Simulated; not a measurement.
# C2H5AlSe at 2 levels of theory: results, times and hardware

C2H5AlSe (SMILES C=[C]([AlH2])[SeH]) has 9 atoms, and is taken here as neutral and with spin multiplicity 1. A geometry optimisation at the B3LYP-D4/def2-SVP level (103 basis functions) finished in 42 s, on 2 threads of an Arm Neoverse V1.

Neighbour distances at the start include: C–Se 1.87 Å, Al–C 1.97 Å, C–C 1.31 Å, Se–H 1.56 Å. Geometry optimisations, computed with an electronic-structure code. Settings: def2-SVP (103 functions).
- BLYP-D4: 28 s on 2 threads of an Intel Xeon Platinum 8375C (Ice Lake); energy −2722.73604 hartree, dipole 0.41 D
- B3LYP-D4: 42 s on 2 threads of an Arm Neoverse V1; energy −2722.80092 hartree, dipole 0.58 D

No cost ratio is given, since the runs differ in hardware and settings.

The B3LYP-D4 run was launched with `dft run input.yaml --threads 2 --pin off --max-ram 3072MiB --backend cpu --events-out ev --progress --plain --runs-dir out`.

Each time is the wall time of a single run on a shared host, where other jobs can slow it. The times of the program are those of a development build of December 2026. Unless noted, its times include a search for a lower state from other starts. Results belong to these settings; their convergence is not shown here.
